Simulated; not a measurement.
CH5GaS at 2 levels of theory: results, times and hardware

CH5GaS has 8 atoms, and is taken here as neutral and with spin multiplicity 1. A run at the B3LYP-D4/def2-TZVP level (146 basis functions) finished in 10 s, on 1 thread of an Arm Neoverse N1.

Neighbour distances: C–S 1.84 Å, Ga–H 1.56 to 1.57 Å, C–H 1.09 Å. No bond of normal length joins CH3S and GaH2, which come within 2.91 Å. Single point with forces, run with an electronic-structure code. Settings: def2-TZVP (146 functions). B3LYP-D4 took 10 s on 1 thread of an Arm Neoverse N1. Result: energy −2364.23286 hartree, dipole 2.87 D.

Another geometry was used too. Neighbour distances: C–S 1.81 Å, Ga–H 1.56 Å, C–H 1.10 Å. No bond of normal length joins CH3S and GaH2, which come within 2.86 Å. Single point with forces, run with an electronic-structure code. Settings: def2-TZVP (146 functions). LDA took 1.6 s on 1 thread of an Intel Xeon Platinum 8559C (Emerald Rapids). Result: energy −2359.34251 hartree, dipole 2.54 D.

The B3LYP-D4 run was launched with:
    dft run input.yaml --threads 1 --pin off --max-ram 2560MiB --backend cpu --events-out ev --progress --plain --runs-dir out

Each time is the wall time of a single run on a shared host, where other jobs can slow it. The times of the program are those of a development build of December 2026. Unless noted, its times include a search for a lower state from other starts. Results belong to these settings; their convergence is not shown here.
